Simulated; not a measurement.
# Si2H4S2: results and run times by method

Si2H4S2 has 8 atoms, and is taken here as neutral and with spin multiplicity 3, which need not be its ground state. A run at the PBE0-D4/def2-TZVP level (172 basis functions) took 12 s, on 4 threads of an Arm Neoverse V1. Every run below took under a minute.

Neighbour distances: Si–S 2.16 Å, Si–H 1.49 Å. Single points, run with an electronic-structure code. Settings: def2-TZVP (172 functions); unrestricted; no search from other starts. Each run used 4 threads of an Arm Neoverse V1.

| Method | Energy (hartree) | Wall time | Notes |
| --- | --- | --- | --- |
| PBE-D4 | −1377.12895 | 3.2 s | started from an earlier run |
| r²SCAN-D4 | −1377.65166 | 8.5 s | started from an earlier run |
| PBE0-D4 | −1377.23225 | 12 s |  |

No ratio to PBE-D4 is drawn for r²SCAN-D4 or PBE0-D4, because of different settings or a start from an earlier run.

The PBE0-D4 run was launched with `dft run in.yaml --threads 4 --pin off --events-out ev --progress --plain --max-ram 3916MiB`.

Each time is the wall time of a single run on a shared host, where other jobs can slow it. The times of the program are those of a development build of December 2026. The results hold for the settings shown, and need not be converged.
